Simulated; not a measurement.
# The cost of calculations on C2H13NSi3

C2H13NSi3 (SMILES [SiH3]CCN([SiH3])[SiH3]) has 19 atoms, and is taken here as neutral and with spin multiplicity 1. A run at the r²SCAN-D4/def2-SVP level (161 basis functions) finished in 2.7 s, on 4 threads of an Arm Neoverse V1.

Neighbour distances include: Si–N 1.74 Å, Si–C 1.90 Å, C–N 1.45 Å, C–C 1.52 Å. Single points, computed with an electronic-structure code. Each one ran with 4 threads of an Arm Neoverse V1.
- r²SCAN-D4 (def2-SVP, 161 functions; no search from other starts): 2.7 s; energy −1006.73525 hartree
- HF (STO-3G, 55 functions): 0.24 s; energy −992.98203 hartree

No cost ratio is given, since the runs differ in settings.

The r²SCAN-D4/def2-SVP run was launched with `dft run input.yaml --threads 4 --pin off --max-ram 7830MiB --events-out events.jsonl --progress --plain --runs-dir runs`.

Times are wall-clock times, each measured once on a host shared with other jobs, which makes it rough. The program was a development build of December 2026, and later builds may differ in speed. Unless noted, its times include a search for a lower state from other starts. Results belong to these settings; their convergence is not shown here.
